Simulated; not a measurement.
# CaSn: results and run times by method

The system is a crystal of composition CaSn. A relaxation of cell and atoms at the r²SCAN level (4 atoms, 10×10×10 k mesh) needed 79 s, on 4 threads of an Arm Neoverse V1. Every run below took under ten minutes.

Starting cell: 4 atoms, space group Cmcm, edges of 6.239, 6.239 and 4.383 Å, angles of 90°, 90° and 134.5°, 30.44 Å³ per atom. Relaxations of cell and atoms, computed with an electronic-structure code. Settings: no spin polarisation.

| Method | Basis | k mesh | Relaxed volume (Å³/atom) | Gap (eV) | Wall time | Hardware |
| --- | --- | --- | --- | --- | --- | --- |
| PBE | PAW, 420 eV | 10×10×10 | 30.72 | none | 2.1 min | 1 thread, Arm Neoverse V2 |
| PBEsol | PAW, 420 eV | 14×14×14 | 29.33 | none | 8.7 min | 1 thread, Intel Xeon Platinum 8259CL (Cascade Lake) |
| r²SCAN | PAW, 500 eV | 10×10×10 | 30.30 | none | 79 s | 4 threads, Arm Neoverse V1 |

No ratio to PBE is drawn for r²SCAN, since the runs differ in hardware and settings.

The r²SCAN run was launched with `dft run input.yaml --threads 4 --pin off --max-ram 8192MiB --backend cpu --events-out ev --progress --plain --runs-dir out`.

Each time is the wall time of a single run on a host shared with other jobs, which makes it rough. The times of the program are those of a development build of December 2026. The results hold for the settings shown, and need not be converged.
